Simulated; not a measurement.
# What PBEsol and HSE06 cost for LiBe32Se32

The system is a supercell of composition LiBe32Se32 with a charge of +1 per cell. A run at the HSE06 level (65 atoms, 1×1×1 shifted k mesh) took 18 s, on one NVIDIA GB200 GPU and 8 threads of an Arm Neoverse V2.

Cell: 65 atoms, edges of 10.258 Å, angles of 90°, 16.60 Å³ per atom. Single point with forces, populations and analysis of states, run with an electronic-structure code. Settings: plane waves to 420 eV with PAW; a 1×1×1 shifted k mesh; no spin polarisation; symmetry off. HSE06 took 18 s on one NVIDIA GB200 GPU and 8 threads of an Arm Neoverse V2. Result: gap 4.29 eV, largest force 0.052 eV/Å.

Starting cell: 65 atoms, edges of 10.258 Å, angles of 90°, 16.60 Å³ per atom. Its atoms' positions may differ from those above. Relaxation of the atoms, computed with an electronic-structure code. Further output: populations. Settings: plane waves to 420 eV with PAW; a 1×1×1 shifted k mesh; no spin polarisation; symmetry off. PBEsol took 4.4 s on one NVIDIA GB200 GPU and 8 threads of an Arm Neoverse V2. Result: gap 3.27 eV.

The HSE06 run was launched with `dft run in.yaml --threads 8 --pin off --max-ram 118750MiB --runs-dir r --events-out ev --progress --plain --backend cuda --devices 0, --max-vram 170GiB`.

Times are wall-clock times, each measured once on a host shared with other jobs, which makes it rough. Other jobs may have used the GPU too. The times of the program are those of a development build of December 2026. Gaps lie between the cell's highest filled and lowest empty level on the k mesh. Results belong to these settings; their convergence is not shown here.
